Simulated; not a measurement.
# GeSi2H6O at 11 levels of theory: results, times and hardware

GeSi2H6O (SMILES [SiH3][SiH]1[O][GeH2]1) has 10 atoms, and is taken here as neutral and with spin multiplicity 1. A run at the CCSD(T)/def2-TZVPP level (247 basis functions) took 89 s, on 4 threads of an Intel Xeon Platinum 8488C (Sapphire Rapids).

Neighbour distances include: Ge–Si 2.26 Å, Ge–O 1.89 Å, Si–Si 2.34 Å, Si–O 1.66 Å. Single points, run with an electronic-structure code. Hardware for each run: 4 threads of an Intel Xeon Platinum 8488C (Sapphire Rapids).

| Method | Basis | Energy (hartree) | Correlation energy (hartree) | HOMO–LUMO gap (eV) | Dipole (D) | Wall time | Notes |
| --- | --- | --- | --- | --- | --- | --- | --- |
| LDA | def2-TZVPP (247 functions) | −2728.82154 | – | 3.66 | – | 1.3 s |  |
| BLYP-D4 | def2-TZVPP (247 functions) | −2734.92546 | – | 3.68 | – | 1.6 s |  |
| B97M-V | def2-TZVPP (247 functions) | −2734.32195 | – | 4.07 | – | 6.0 s |  |
| r²SCAN-D4 | def2-TZVPP (247 functions) | −2734.78074 | – | 4.10 | 1.49 | 3.0 s | also forces |
| HSE06-D4 | def2-TZVPP (247 functions) | −2734.27671 | – | 4.77 | – | 3.5 s |  |
| PBE0-D4 | def2-TZVPP (247 functions) | −2734.29348 | – | 5.52 | – | 2.8 s |  |
| r²SCAN0-D4 | def2-TZVPP (247 functions) | −2734.73943 | – | 5.76 | – | 3.6 s |  |
| B2PLYP | def2-TZVPP (247 functions) | −2734.21265 | – | – | – | 4.8 s | 20 frozen orbitals |
| MP2 | def2-QZVPP (466 functions) | −2732.74559 | −1.04039 | – | – | 19 s | 20 frozen orbitals |
| RPA@PBE | def2-TZVPP (247 functions) | −2732.81400 | −1.25318 | – | – | 3.8 s | 20 frozen orbitals |
| CCSD(T) | def2-TZVPP (247 functions) | −2732.45239 | −0.81115 | – | – | 89 s | 20 frozen orbitals |

With matching settings and hardware, B2PLYP/def2-TZVPP took about 3.7 times as long as LDA/def2-TZVPP, RPA@PBE/def2-TZVPP about 2.9 times and CCSD(T)/def2-TZVPP about 69 times. No ratio to LDA/def2-TZVPP is drawn for r²SCAN-D4/def2-TZVPP or MP2/def2-QZVPP, since the runs differ in settings.

The CCSD(T)/def2-TZVPP run was launched with `dft run in.yaml --threads 4 --pin off --events-out ev --progress --plain --max-ram 10444MiB`.

Times are wall-clock times, each measured once on a host shared with other jobs, which makes it rough. The times of the program are those of a development build of December 2026. Unless noted, its times include a search for a lower state from other starts. The results hold for the settings shown, and need not be converged.
